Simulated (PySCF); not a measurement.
How long does B3LYP take for CH5B2ClS2?

CH5B2ClS2 (SMILES BSB(Cl)SC) has 11 atoms, and is taken here as neutral and with spin multiplicity 1. An NMR calculation at the B3LYP/pcSseg-1 level (148 basis functions) took 11 s in PySCF, on 1 thread of an Arm Neoverse V1. Every run below took under a minute.

Neighbour distances include: B–Cl 1.75 Å, C–S 1.81 Å, B–S 1.78 to 1.84 Å, C–H 1.10 Å. NMR calculations, run with PySCF 2.14.0 (with in-house routines). Settings: pcSseg-1 (148 functions); density fitting. Hardware for each run: 1 thread of an Arm Neoverse V1.

Method  Mean C shielding (ppm)  Mean H shielding (ppm)  HOMO–LUMO gap (eV)  Wall time
KT2     165.5                   26.85                   3.78                17 s
PBE     161.7                   26.77                   3.70                17 s
B3LYP   161.2                   27.07                   5.29                11 s
B97-2   165.7                   27.05                   5.47                12 s
PBE0    167.0                   26.87                   5.68                11 s

With matching settings and hardware, PBE0 took about 0.63 times as long as PBE. A ratio under one can come from fewer iterations or a quieter host.

Each time is the wall time of a single run on a shared host, where other jobs can slow it. Results belong to these settings; their convergence is not shown here.
